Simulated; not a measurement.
The cost of calculations on C4H6OSeSi

C4H6OSeSi (SMILES [SiH3][Se]c1ccoc1) has 13 atoms, and is taken here as neutral and with spin multiplicity 1. A run at the CCSD(T)/def2-SVP level (150 basis functions) finished in 43 s, on 4 threads of an Arm Neoverse V1. Every run below took under a minute.

Neighbour distances include: Si–Se 2.30 Å, C–Se 1.92 Å, C–O 1.35 to 1.36 Å, C–C 1.36 to 1.44 Å. Single points, run with an electronic-structure code. Each run used 4 threads of an Arm Neoverse V1.

Method   Basis                       Energy (hartree)  Correlation energy (hartree)  Wall time  Notes
MP2      def2-TZVPP (329 functions)  −2919.94389       −1.26172                      13 s       19 frozen orbitals
CCSD(T)  def2-SVP (150 functions)    −2919.14311       −1.12231                      43 s       19 frozen orbitals

No ratio is drawn from the two times, since the runs differ in settings.

Another geometry was used too. Neighbour distances include: Si–Se 2.28 Å, C–Se 1.90 Å, C–O 1.34 Å, C–C 1.36 to 1.42 Å. Single point, run with an electronic-structure code. Settings: def2-SVP (150 functions); no search from other starts. r²SCAN-D4 took 2.2 s on 4 threads of an Arm Neoverse V1. Result: energy −2921.57301 hartree.

The CCSD(T)/def2-SVP run was launched with:
    dft run input.yaml --threads 4 --pin off --max-ram 7830MiB --events-out events.jsonl --progress --plain --runs-dir runs

Times are wall-clock times, each measured once on a host shared with other jobs, which makes it rough. The times of the program are those of a development build of December 2026. Unless noted, its times include a search for a lower state from other starts. The results hold for the settings shown, and need not be converged.
